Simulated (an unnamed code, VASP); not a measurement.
# What r²SCAN cost for CeMnNi4

The system is a crystal of composition CeMnNi4. A run at the r²SCAN level (6 atoms, 8×8×8 k mesh) needed 21 s in the unnamed code, on 4 threads of an Arm Neoverse V2.

Starting cell: 6 atoms, space group F-43m, edges of 4.783 Å, angles of 60°, 12.89 Å³ per atom. Relaxation of cell and atoms, run with VASP 6.6.1. Further output: populations. Settings: plane waves to 600 eV with PAW (Ce, Mn_pv, Ni); a 10×10×10 k mesh; spin-polarised; PBEsol-D3(BJ). Result: relaxed volume 12.90 Å³/atom, no gap, net moment 4.90 μB.

Another cell: 6 atoms, space group F-43m, edges of 4.888 Å, angles of 60°, 13.76 Å³ per atom. Single point with forces and stress, computed with the unnamed code. Settings: plane waves to 500 eV with PAW; an 8×8×8 k mesh; no spin polarisation. r²SCAN took 21 s on 4 threads of an Arm Neoverse V2. Result: no gap, pressure −7.0 GPa, largest force 0.271 eV/Å.

The r²SCAN run was launched with `dft run input.yaml --threads 4 --pin off --max-ram 7168MiB --backend cpu --events-out ev --progress --plain --runs-dir out`.

Each time is the wall time of a single run on a host shared with other jobs, which makes it rough. The unnamed code was a development build of December 2026, and later builds may differ in speed. Some runs may not have reached the lowest state. Results belong to these settings; their convergence is not shown here.
